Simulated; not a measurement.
# The cost of calculations on C4H12I2NiS2

C4H12I2NiS2 has 21 atoms, and is taken here as neutral and with spin multiplicity 1. A run at the CCSD(T)/def2-SVP level (235 basis functions) took 28 s, on one NVIDIA H100 GPU and 2 threads of an AMD EPYC 7R13 (Zen 3), building on an earlier run. Every run below took under a minute.

Neighbour distances: Ni–I 2.52 Å, Ni–S 2.22 Å, C–S 1.82 to 1.83 Å, C–H 1.11 Å. Single points, computed with an electronic-structure code. Settings: no search from other starts; core potential; started from an earlier run. Each one ran with one NVIDIA H100 GPU and 2 threads of an AMD EPYC 7R13 (Zen 3).

| Method | Basis | Energy (hartree) | Correlation energy (hartree) | HOMO–LUMO gap (eV) | Dipole (D) | Wall time | Notes |
| --- | --- | --- | --- | --- | --- | --- | --- |
| PBE-D4 | def2-TZVP (415 functions) | −3059.22831 | – | 1.10 | – | 2.3 s | density fitting |
| r²SCAN-D4 | def2-TZVP (415 functions) | −3060.09624 | – | 1.42 | – | 3.9 s | density fitting |
| B3LYP-D4 | def2-TZVP (415 functions) | −3060.32524 | – | 3.21 | 0.63 | 3.9 s | density fitting; also forces |
| LC-ωPBE | def2-TZVP (415 functions) | −3059.54885 | – | 8.01 | – | 5.5 s | density fitting |
| PBE0-D4 | def2-TZVP (415 functions) | −3059.33824 | – | 3.73 | 0.64 | 4.4 s | density fitting; also forces |
| PBE-QIDH | def2-TZVP (415 functions) | −3058.61240 | – | – | – | 6.5 s | 27 frozen orbitals; density fitting |
| MP2 | def2-TZVP (415 functions) | −3056.51532 | −2.70810 | – | – | 10 s | 27 frozen orbitals |
| RPA@PBE | def2-TZVP (415 functions) | −3057.54389 | −3.96502 | – | – | 11 s | 27 frozen orbitals |
| CCSD(T) | def2-SVP (235 functions) | −3054.81523 | −1.67953 | – | – | 28 s | 27 frozen orbitals |

No ratio to PBE-D4/def2-TZVP is drawn for the higher levels, because of different settings or a start from an earlier run.

The CCSD(T)/def2-SVP run was launched with `dft run in.yaml --threads 2 --pin off --events-out ev --progress --plain --max-ram 22528MiB --backend cuda --devices 0, --max-vram 18GiB`.

Each time is the wall time of a single run on a shared host, where other jobs can slow it. Other jobs may have used the GPU too. The times of the program are those of a development build of December 2026. Results belong to these settings; their convergence is not shown here.
